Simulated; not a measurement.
# What BLYP and B2GP-PLYP cost for CH3BClN

CH3BClN has 7 atoms, and is taken here with a charge of −1 and with spin multiplicity 2. A run at the B2GP-PLYP/def2-SVP level (75 basis functions) needed 7.5 s, on 2 threads of an Arm Neoverse V2. Every run below took under a minute.

Neighbour distances include: B–Cl 1.85 Å, C–N 1.15 Å, B–C 1.56 Å, N–H 1.00 Å. Single points, run with an electronic-structure code. Settings: unrestricted. Each run used 2 threads of an Arm Neoverse V2.

| Method | Basis | Energy (hartree) | Wall time | Notes |
| --- | --- | --- | --- | --- |
| BLYP-D4 | x2c-TZVPPall (177 functions) | −581.17888 | 11 s |  |
| B2GP-PLYP | def2-SVP (75 functions) | −579.05080 | 7.5 s | 8 frozen orbitals |

No cost ratio is given, since the runs differ in settings.

The B2GP-PLYP/def2-SVP run was launched with `dft run in.yaml --threads 2 --pin off --events-out ev --progress --plain --max-ram 4352MiB`.

Each time is the wall time of a single run on a host shared with other jobs, which makes it rough. The times of the program are those of a development build of December 2026. Unless noted, its times include a search for a lower state from other starts. Results belong to these settings; their convergence is not shown here.
